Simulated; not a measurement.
# Timings for Sr2CdO3: PBE and r²SCAN

The system is a crystal of composition Sr2CdO3. A run at the r²SCAN level (6 atoms, 10×10×10 k mesh) took 39 s, on 2 threads of an Arm Neoverse V1.

Cell: 6 atoms, space group I4/mmm, edges of 7.834 Å, angles of 153.6°, 153.6° and 37.7°, 15.81 Å³ per atom. Single points with forces, stress and bands on a path, run with an electronic-structure code. Settings: a 10×10×10 k mesh; no spin polarisation. Each run used 2 threads of an Arm Neoverse V1.
- PBE (plane waves to 420 eV with PAW): 17 s; gap 1.57 eV, pressure 2.7 GPa, largest force 0.128 eV/Å
- r²SCAN (plane waves to 500 eV with PAW): 39 s; gap 2.03 eV, pressure 0.0 GPa, largest force 0.001 eV/Å

No cost ratio is given, since the runs differ in settings.

The r²SCAN run was launched with `dft run input.yaml --threads 2 --pin off --max-ram 3686MiB --backend cpu --events-out ev --progress --plain --runs-dir out`.

Times are wall-clock times, each measured once on a host shared with other jobs, which makes it rough. The program was a development build of December 2026, and later builds may differ in speed. Gaps are read on the k mesh, which can miss the band edges. The results hold for the settings shown, and need not be converged.
